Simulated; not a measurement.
# Rb3ScH6O6 at 2 levels of theory: results, times and hardware

The system is a periodic cell of composition Rb3ScH6O6. A run at the r²SCAN level (32 atoms, 3×3×3 k mesh) took 58 s, on 1 thread of an Intel Xeon Platinum 8488C (Sapphire Rapids). Every run below took under a minute.

Cell: 32 atoms, space group R-3c, edges of 7.731 Å, angles of 96.8°, 14.11 Å³ per atom. Single points with forces, stress, populations, fields on a grid and field gradients, computed with an electronic-structure code. Settings: a 3×3×3 k mesh; no spin polarisation. Each run used 1 thread of an Intel Xeon Platinum 8488C (Sapphire Rapids).

| Method | Basis | Gap (eV) | Pressure (GPa) | Largest force (eV/Å) | Wall time |
| --- | --- | --- | --- | --- | --- |
| PBE | PAW, 420 eV | 3.62 | −0.2 | 0.137 | 32 s |
| r²SCAN | PAW, 500 eV | 4.20 | −2.4 | 0.529 | 58 s |

No cost ratio is given, since the runs differ in settings.

The r²SCAN run was launched with `dft run input.yaml --threads 1 --pin off --max-ram 2560MiB --backend cpu --events-out ev --progress --plain --runs-dir out`.

Each time is the wall time of a single run on a shared host, where other jobs can slow it. The times of the program are those of a development build of December 2026. Gaps are read on the k mesh, which can miss the band edges. Results belong to these settings; their convergence is not shown here.
